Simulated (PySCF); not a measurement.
# What CAM-B3LYP and PBE0 cost for C4H11AlO2S

C4H11AlO2S (SMILES CC(=O)OC[S+](C)[AlH3-]) has 19 atoms, and is taken here as neutral and with spin multiplicity 1. An NMR calculation at the PBE0/pcSseg-1 level (205 basis functions) needed 41 s in PySCF, on 1 thread of an Arm Neoverse V1. Every run below took under five minutes.

Neighbour distances include: Al–S 2.50 Å, C–S 1.81 Å, C–O 1.20 to 1.40 Å, C–C 1.49 Å. TDDFT calculation with polarisability, computed with PySCF 2.14.0 (with in-house routines). Settings: def2-SVPD (265 functions); density fitting; continuum solvent, acetone. CAM-B3LYP (6 singlets) took 84 s on 1 thread of an Arm Neoverse V1. Result: lowest singlet excitation 6.11 eV, HOMO–LUMO gap 10.18 eV.

The geometry is the same as above. NMR calculation, run with PySCF 2.14.0 (with in-house routines). Settings: pcSseg-1 (205 functions); density fitting; continuum solvent, benzene. PBE0 took 41 s on 1 thread of an Arm Neoverse V1. Result: mean C shielding 113.4 ppm, mean H shielding 27.99 ppm, HOMO–LUMO gap 7.64 eV.

Times are wall-clock times, each measured once on a host shared with other jobs, which makes it rough. Results belong to these settings; their convergence is not shown here.
